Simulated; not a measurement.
# Timings for CHBZn: PBE0 and CCSD(T)

CHBZn (SMILES [B]1=[CH][Zn]1) has 4 atoms, and is taken here as neutral and with spin multiplicity 1. A run at the CCSD(T)/def2-TZVPP level (140 basis functions) took 25 s, on 1 thread of an Arm Neoverse V2. Every run below took under a minute.

Neighbour distances: Zn–C 2.08 Å, Zn–B 1.94 Å, B–C 1.39 Å, C–H 1.09 Å. Single points, run with an electronic-structure code. Each one ran with 1 thread of an Arm Neoverse V2.
- PBE0 (def2-TZVPD, 134 functions; also forces): 4.8 s; energy −1842.47462 hartree, HOMO–LUMO gap 3.13 eV, dipole 4.38 D
- CCSD(T) (def2-TZVPP, 140 functions; 7 frozen orbitals): 25 s; energy −1841.83582 hartree, correlation energy −1.06055 hartree

No cost ratio is given, since the runs differ in settings.

The CCSD(T)/def2-TZVPP run was launched with `dft run input.yaml --threads 1 --pin off --max-ram 2610MiB --events-out events.jsonl --progress --plain --runs-dir runs`.

Each time is the wall time of a single run on a shared host, where other jobs can slow it. The program was a development build of December 2026, and later builds may differ in speed. Unless noted, its times include a search for a lower state from other starts. Results belong to these settings; their convergence is not shown here.
